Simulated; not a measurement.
# The cost of calculations on SiOCl

SiOCl has 3 atoms, and is taken here as neutral and with spin multiplicity 2. A run at the CCSD(T)/def2-QZVPP level (197 basis functions) finished in 67 s, on 4 threads of an Arm Neoverse V1. Every run below took under five minutes.

Neighbour distances: Si–Cl 2.24 Å, Si–O 1.91 Å. Single points, computed with an electronic-structure code. Settings: unrestricted.

| Method | Basis | Energy (hartree) | Correlation energy (hartree) | Wall time | Hardware | Notes |
| --- | --- | --- | --- | --- | --- | --- |
| PBE | cc-pVDZ (50 functions) | −824.45855 | – | 2.4 s | 1 thread, Arm Neoverse N1 |  |
| B97M-V | cc-pVDZ (50 functions) | −824.64702 | – | 10 s | 1 thread, Arm Neoverse N1 |  |
| r²SCAN | cc-pVDZ (50 functions) | −824.76931 | – | 6.5 s | 1 thread, Arm Neoverse N1 |  |
| HF | cc-pVDZ (50 functions) | −823.24804 | – | 4.2 s | 1 thread, Arm Neoverse N1 |  |
| B3LYP | cc-pVDZ (50 functions) | −824.89268 | – | 3.6 s | 1 thread, Arm Neoverse N1 |  |
| PBE0 | cc-pVDZ (50 functions) | −824.50597 | – | 3.8 s | 1 thread, Arm Neoverse N1 |  |
| ωB97M-V | cc-pVDZ (50 functions) | −824.80371 | – | 17 s | 1 thread, Arm Neoverse N1 |  |
| B2PLYP | cc-pVDZ (50 functions) | −824.52626 | – | 7.0 s | 1 thread, Arm Neoverse N1 | 11 frozen orbitals |
| RPA@PBE | cc-pVDZ (50 functions) | −823.83270 | −0.64434 | 3.5 s | 1 thread, Arm Neoverse N1 | 11 frozen orbitals |
| CCSD(T) | cc-pVDZ (50 functions) | −823.66402 | −0.41599 | 13 s | 1 thread, Arm Neoverse N1 | 11 frozen orbitals |
| CCSD(T) | def2-TZVPP (115 functions) | −823.84222 | −0.54881 | 19 s | 1 × NVIDIA H100 + 2 threads, AMD EPYC 7R13 (Zen 3) | 11 frozen orbitals |
| CCSD(T) | def2-QZVPP (197 functions) | −823.91149 | −0.59326 | 67 s | 4 threads, Arm Neoverse V1 | 11 frozen orbitals |
| CCSDT | STO-3G (23 functions) | −814.08867 | −0.10242 | 5.5 s | 1 thread, Arm Neoverse N1 | 11 frozen orbitals |
| CCSDT(Q) | cc-pVDZ (50 functions) | −823.66875 | −0.42071 | 2.7 min | 1 thread, Arm Neoverse N1 | 11 frozen orbitals |

No ratio to PBE/cc-pVDZ is drawn for the higher levels, because of different hardware or settings or searches for a lower state. CCSDT(Q)/cc-pVDZ lies 4.73 millihartree below CCSD(T)/cc-pVDZ. The T1 diagnostic reaches 0.059, so coupled cluster is less dependable here than usual. A busy host probably lengthened the run of CCSD(T)/def2-TZVPP.

Another geometry was used too. Neighbour distances: Si–Cl 2.05 Å, Si–O 1.72 Å. Single points, run with an electronic-structure code.

| Method | Basis | Energy (hartree) | Correlation energy (hartree) | Wall time | Hardware | Notes |
| --- | --- | --- | --- | --- | --- | --- |
| PBE | cc-pVTZ (98 functions) | −824.56764 | – | 1.9 s | 1 × NVIDIA H100 + 2 threads, AMD EPYC 7R13 (Zen 3) | unrestricted |
| r²SCAN | cc-pVTZ (98 functions) | −824.88032 | – | 1.7 s | 1 × NVIDIA H100 + 2 threads, AMD EPYC 7R13 (Zen 3) | unrestricted |
| PBE0 | cc-pVTZ (98 functions) | −824.61324 | – | 4.2 s | 1 × NVIDIA H100 + 2 threads, AMD EPYC 7R13 (Zen 3) | unrestricted |
| B2PLYP | cc-pVTZ (98 functions) | −824.67223 | – | 10 s | 1 × NVIDIA H100 + 2 threads, AMD EPYC 7R13 (Zen 3) | 11 frozen orbitals; unrestricted |
| MP2 | cc-pVDZ (50 functions) | −823.65254 | −0.36032 | 6.0 s | 1 thread, Arm Neoverse V1 | 11 frozen orbitals; restricted open-shell |
| RPA@PBE | cc-pVTZ (98 functions) | −824.13903 | −0.84875 | 10 s | 1 × NVIDIA H100 + 2 threads, AMD EPYC 7R13 (Zen 3) | 11 frozen orbitals; unrestricted |

No ratio to PBE/cc-pVTZ is drawn for the higher levels, because of different hardware or settings or searches for a lower state.

The CCSD(T)/def2-QZVPP run was launched with `dft run in.yaml --threads 4 --pin off --events-out ev --progress --plain --max-ram 9574MiB`.

Times are wall-clock times, each measured once on a host shared with other jobs, which makes it rough. Other jobs may have used the GPU too. The times of the program are those of a development build of December 2026. Unless noted, its times include a search for a lower state from other starts. Results belong to these settings; their convergence is not shown here.
